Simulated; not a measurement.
# What PBE and ωB97M-V cost for C6H4S4

C6H4S4 has 14 atoms, and is taken here with a charge of −1 and with spin multiplicity 2. A run at the ωB97M-V/STO-3G level (70 basis functions) finished in 20 s, on 4 threads of an Arm Neoverse V2. Every run below took under five minutes.

Neighbour distances: C–S 1.74 to 1.77 Å, C–C 1.34 to 1.35 Å, C–H 1.09 Å. Single points, run with an electronic-structure code. Settings: unrestricted. Each run used 4 threads of an Arm Neoverse V2.

| Method | Basis | Energy (hartree) | Wall time | Notes |
| --- | --- | --- | --- | --- |
| PBE-D4 | def2-TZVPD (442 functions) | −1822.96949 | 61 s | no search from other starts |
| ωB97M-V | STO-3G (70 functions) | −1803.29001 | 20 s |  |

No cost ratio is given, since the runs differ in settings. The highest filled level lies above zero in at least one run, where the extra charge is then held only by the finite basis.

The ωB97M-V/STO-3G run was launched with `dft run in.yaml --threads 4 --pin off --events-out ev --progress --plain --max-ram 8704MiB`.

Times are wall-clock times, each measured once on a shared host, where other jobs can slow it. The program was a development build of December 2026, and later builds may differ in speed. Unless noted, its times include a search for a lower state from other starts. Results belong to these settings; their convergence is not shown here.
